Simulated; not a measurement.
How long does HSE06 take for Ba7Hf8MoO24?

The system is a supercell of composition Ba7Hf8MoO24. A run at the HSE06 level (40 atoms, 1×1×1 shifted k mesh) finished in 3.5 min, on 7 threads of an Arm Neoverse V2. Every run below took under five minutes.

Starting cell: 40 atoms, edges of 8.315 Å, angles of 90°, 14.37 Å³ per atom. Relaxation of the atoms, computed with an electronic-structure code. Further output: populations. Settings: plane waves to 420 eV with PAW; a 1×1×1 shifted k mesh; no spin polarisation; symmetry off. PBEsol took 88 s on 7 threads of an Arm Neoverse V2. Result: gap 0.46 eV.

Cell: 40 atoms, edges of 8.315 Å, angles of 90°, 14.37 Å³ per atom. Its atoms' positions may differ from those above. Single point with forces, populations and analysis of states, run with an electronic-structure code. Settings: plane waves to 420 eV with PAW; a 1×1×1 shifted k mesh; no spin polarisation; symmetry off. HSE06 took 3.5 min on 7 threads of an Arm Neoverse V2. Result: gap 2.13 eV, largest force 0.658 eV/Å.

The forces show that the atoms are well away from equilibrium.

The HSE06 run was launched with:
    dft run in.yaml --threads 7 --pin off --max-ram 13300MiB --runs-dir r --events-out ev --progress --plain

Each time is the wall time of a single run on a host shared with other jobs, which makes it rough. The times of the program are those of a development build of December 2026. Gaps lie between the cell's highest filled and lowest empty level on the k mesh. The 1×1×1 mesh is coarse, and a denser one would cost more. The results hold for the settings shown, and need not be converged.
